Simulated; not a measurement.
# B2SiNH7S at 11 levels of theory: results, times and hardware

B2SiNH7S has 12 atoms, and is taken here as neutral and with spin multiplicity 1. A run at the CCSD(T)/def2-TZVPP level (275 basis functions) finished in 94 s, on 4 threads of an Intel Xeon Platinum 8488C (Sapphire Rapids).

Neighbour distances include: Si–S 2.15 Å, B–S 1.92 to 2.23 Å, B–N 1.37 Å, B–B 1.62 Å. Single points, run with an electronic-structure code. Each one ran with 4 threads of an Intel Xeon Platinum 8488C (Sapphire Rapids).

| Method | Basis | Energy (hartree) | Correlation energy (hartree) | HOMO–LUMO gap (eV) | Dipole (D) | Wall time | Notes |
| --- | --- | --- | --- | --- | --- | --- | --- |
| LDA | def2-TZVPP (275 functions) | −792.86978 | – | 4.66 | – | 1.3 s |  |
| revPBE-D4 | def2-TZVPP (275 functions) | −796.32571 | – | 4.81 | – | 1.9 s |  |
| B97M-V | def2-TZVPP (275 functions) | −796.30242 | – | 5.35 | – | 7.0 s |  |
| r²SCAN-D4 | def2-TZVPP (275 functions) | −796.34391 | – | 5.31 | 3.43 | 3.7 s | also forces |
| HSE06-D4 | def2-TZVPP (275 functions) | −796.04855 | – | 6.08 | – | 3.4 s |  |
| PBE0-D4 | def2-TZVPP (275 functions) | −796.07018 | – | 6.86 | – | 3.0 s |  |
| r²SCAN0-D4 | def2-TZVPP (275 functions) | −796.32780 | – | 7.18 | – | 4.1 s |  |
| PBE-QIDH | def2-TZVPP (275 functions) | −795.87349 | – | – | – | 6.0 s | 13 frozen orbitals |
| MP2 | def2-QZVPP (521 functions) | −795.27480 | −0.78208 | – | – | 20 s | 13 frozen orbitals |
| RPA@PBE | def2-TZVPP (275 functions) | −795.68333 | −1.27713 | – | – | 4.9 s | 13 frozen orbitals |
| CCSD(T) | def2-TZVPP (275 functions) | −795.28937 | −0.82174 | – | – | 94 s | 13 frozen orbitals |

At the same numerical settings on the same kind of machine, PBE-QIDH/def2-TZVPP took about 4.6 times as long as LDA/def2-TZVPP, RPA@PBE/def2-TZVPP about 3.7 times and CCSD(T)/def2-TZVPP about 72 times. No ratio to LDA/def2-TZVPP is drawn for r²SCAN-D4/def2-TZVPP or MP2/def2-QZVPP, since the runs differ in settings.

The CCSD(T)/def2-TZVPP run was launched with `dft run in.yaml --threads 4 --pin off --events-out ev --progress --plain --max-ram 10444MiB`.

Each time is the wall time of a single run on a shared host, where other jobs can slow it. The times of the program are those of a development build of December 2026. Unless noted, its times include a search for a lower state from other starts. The results hold for the settings shown, and need not be converged.
